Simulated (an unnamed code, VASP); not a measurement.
# Be2Sn at 4 levels of theory: results, times and hardware

The system is a crystal of composition Be2Sn. A run at the HSE06 level (3 atoms, 4×4×4 k mesh) took 4.0 min in VASP, with 1 MPI rank on an Intel Xeon 6975P-C (Granite Rapids).

Cell: 3 atoms, space group Fm-3m, edges of 4.103 Å, angles of 60°, 16.29 Å³ per atom. Single points, run with VASP 6.6.1. Settings: plane waves to 520 eV with PAW (Be, Sn_d); no spin polarisation.

| Method | k mesh | Gap (eV) | Pressure (GPa) | Wall time | Hardware |
| --- | --- | --- | --- | --- | --- |
| PBE | 6×6×6 | none | 0.3 | 8.4 s | 1 MPI rank, Intel Xeon Platinum 8375C (Ice Lake) |
| r²SCAN | 6×6×6 | none | −0.2 | 31 s | 1 MPI rank, Intel Xeon Platinum 8375C (Ice Lake) |
| HF | 4×4×4 | none | 4.5 | 9.9 min | 1 MPI rank, AMD EPYC (Zen 5) |
| HSE06 | 4×4×4 | none | −0.9 | 4.0 min | 1 MPI rank, Intel Xeon 6975P-C (Granite Rapids) |

At the same numerical settings on the same kind of machine, r²SCAN took about 3.7 times as long as PBE. No ratio to PBE is drawn for HSE06, since the runs differ in hardware and settings. The times of r²SCAN, HF and HSE06 include a first step with PBE, which took 7.0 s, 7.0 s and 3.6 s.

Starting cell: 3 atoms, space group Fm-3m, edges of 4.112 Å, angles of 60°, 16.39 Å³ per atom. Relaxation of cell and atoms, run with the unnamed code. Settings: plane waves to 500 eV with PAW; an 8×8×8 k mesh; no spin polarisation. r²SCAN result: relaxed volume 16.29 Å³/atom, no gap.

Each step of the HSE06 run was launched with `mpirun -np 1 vasp_std > vasp.out`.

Each time is the wall time of a single run on a shared host, where other jobs can slow it. The unnamed code was a development build of December 2026. The 4×4×4 mesh is coarse, and a denser one would cost more. The results hold for the settings shown, and need not be converged.
